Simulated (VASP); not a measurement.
# What LDA and r²SCAN cost for Na2CuAlF6

The system is a crystal of composition Na2CuAlF6. A run at the r²SCAN level (10 atoms, 5×5×5 k mesh) needed 4.8 min in VASP, with 1 MPI rank on an Intel Xeon.

Starting cell: 10 atoms, space group Fm-3m, edges of 5.667 Å, angles of 60°, 12.87 Å³ per atom. Relaxations of cell and atoms, run with VASP 6.6.1. Settings: plane waves to 600 eV with PAW (Al, Cu, F, Na_pv); a 10×10×10 k mesh; no spin polarisation. Each one ran with 1 MPI rank on an AMD EPYC (Zen 5).
- LDA: 22 min; relaxed volume 11.61 Å³/atom, gap 0.02 eV
- PBEsol: 16 min; relaxed volume 12.30 Å³/atom, gap 0.13 eV

No ratio is drawn from the two times, since the runs differ in settings.

Another cell: 10 atoms, space group Fm-3m, edges of 5.573 Å, angles of 60°, 12.24 Å³ per atom. Single point with forces and stress, computed with VASP 6.6.1. Settings: plane waves to 660 eV with PAW (Al, Cu, F, Na_pv); a 5×5×5 k mesh; no spin polarisation. r²SCAN took 4.8 min with 1 MPI rank on an Intel Xeon. Result: gap 0.60 eV, pressure −0.4 GPa.

The time of r²SCAN includes a first step with PBE, which took 76 s.

Each step of the r²SCAN run was launched with `mpirun -np 1 vasp_std > vasp.out`.

Each time is the wall time of a single run on a shared host, where other jobs can slow it. Gaps are read on the k mesh, which can miss the band edges. Results belong to these settings; their convergence is not shown here.
